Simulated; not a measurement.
The cost of calculations on FeF3

FeF3 has 4 atoms, and is taken here with a charge of −1 and with spin multiplicity 5, which need not be its ground state. A run at the PBE0-D4/def2-TZVPD level (168 basis functions) finished in 8.5 s, on 2 threads of an Arm Neoverse V2, building on an earlier run. Every run below took under a minute.

Neighbour distances: Fe–F 1.75 Å. Single points, computed with an electronic-structure code. Settings: def2-TZVPD (168 functions); unrestricted; no search from other starts; started from an earlier run. Each run used 2 threads of an Arm Neoverse V2.

Method     Energy (hartree)  Wall time
PBE-D4     −1563.08390       3.8 s
r²SCAN-D4  −1563.46610       11 s
PBE0-D4    −1563.08771       8.5 s

No ratio to PBE-D4 is drawn for r²SCAN-D4 or PBE0-D4, because of a start from an earlier run. The highest filled level lies above zero in at least one run, where the extra charge is then held only by the finite basis.

The PBE0-D4 run was launched with:
    dft run in.yaml --threads 2 --pin off --events-out ev --progress --plain --max-ram 4352MiB

Times are wall-clock times, each measured once on a shared host, where other jobs can slow it. The program was a development build of December 2026, and later builds may differ in speed. The results hold for the settings shown, and need not be converged.
